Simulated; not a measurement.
# Timings for Li7Sn2: PBE, PBE0 and more

Li7Sn2 has 9 atoms, and is taken here with a charge of +1 and with spin multiplicity 3, which need not be its ground state. A run at the PBE0-D4/def2-TZVP level (198 basis functions) took 29 s, on 4 threads of an Arm Neoverse N1. Every run below took under a minute.

Neighbour distances: Sn–Sn 3.13 Å, Li–Sn 2.69 to 2.82 Å, Li–Li 2.75 to 3.08 Å. Single points, computed with an electronic-structure code. Settings: def2-TZVP (198 functions); unrestricted; no search from other starts; core potential. Each one ran with 4 threads of an Arm Neoverse N1.
- PBE-D4 (started from an earlier run): 30 s; energy −481.05948 hartree
- r²SCAN-D4 (started from an earlier run): 55 s; energy −481.34490 hartree
- PBE0-D4: 29 s; energy −481.10164 hartree

No ratio to PBE-D4 is drawn for r²SCAN-D4 or PBE0-D4, because of different settings or a start from an earlier run.

The PBE0-D4 run was launched with `dft run in.yaml --threads 4 --pin off --events-out ev --progress --plain --max-ram 8704MiB`.

Each time is the wall time of a single run on a shared host, where other jobs can slow it. The times of the program are those of a development build of December 2026. Results belong to these settings; their convergence is not shown here.
